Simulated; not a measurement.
# C3H6Se at 8 levels of theory: results, times and hardware

C3H6Se (SMILES CC(C)=[Se]) has 10 atoms, and is taken here as neutral and with spin multiplicity 1. A run at the CCSD(T)/def2-TZVPP level (225 basis functions) needed 2.2 min, on 4 threads of an Arm Neoverse V1. Every run below took under five minutes.

Neighbour distances: C–Se 1.77 Å, C–C 1.49 Å, C–H 1.09 to 1.10 Å. Single points, run with an electronic-structure code. Each run used 4 threads of an Arm Neoverse V1.

| Method | Basis | Energy (hartree) | Correlation energy (hartree) | HOMO–LUMO gap (eV) | Dipole (D) | Wall time | Notes |
| --- | --- | --- | --- | --- | --- | --- | --- |
| PBE-D4 | def2-TZVPP (225 functions) | −2518.98979 | – | 1.87 | 2.82 | 3.2 s | also forces |
| r²SCAN-D4 | def2-TZVPP (225 functions) | −2519.42373 | – | 2.18 | 3.05 | 5.5 s | also forces |
| B3LYP-D4 | def2-TZVPP (225 functions) | −2519.56243 | – | 3.45 | 2.87 | 5.0 s | also forces |
| PBE0-D4 | def2-TZVPP (225 functions) | −2519.08181 | – | 3.87 | – | 3.3 s |  |
| ωB97X-V | def2-TZVPP (225 functions) | −2519.24942 | – | 8.30 | – | 8.5 s |  |
| B2PLYP | def2-TZVPP (225 functions) | −2519.01719 | – | – | – | 7.0 s | 12 frozen orbitals |
| MP2 | def2-QZVPP (440 functions) | −2518.13272 | −1.11872 | – | – | 28 s | 12 frozen orbitals |
| CCSD(T) | def2-TZVPP (225 functions) | −2517.81168 | −0.85053 | – | – | 2.2 min | 12 frozen orbitals |

No ratio to PBE-D4/def2-TZVPP is drawn for the higher levels, because of different settings or possibly different loads on the hosts.

The CCSD(T)/def2-TZVPP run was launched with `dft run in.yaml --threads 4 --pin off --events-out ev --progress --plain --max-ram 10444MiB`.

Each time is the wall time of a single run on a shared host, where other jobs can slow it. The program was a development build of December 2026, and later builds may differ in speed. Unless noted, its times include a search for a lower state from other starts. The results hold for the settings shown, and need not be converged.
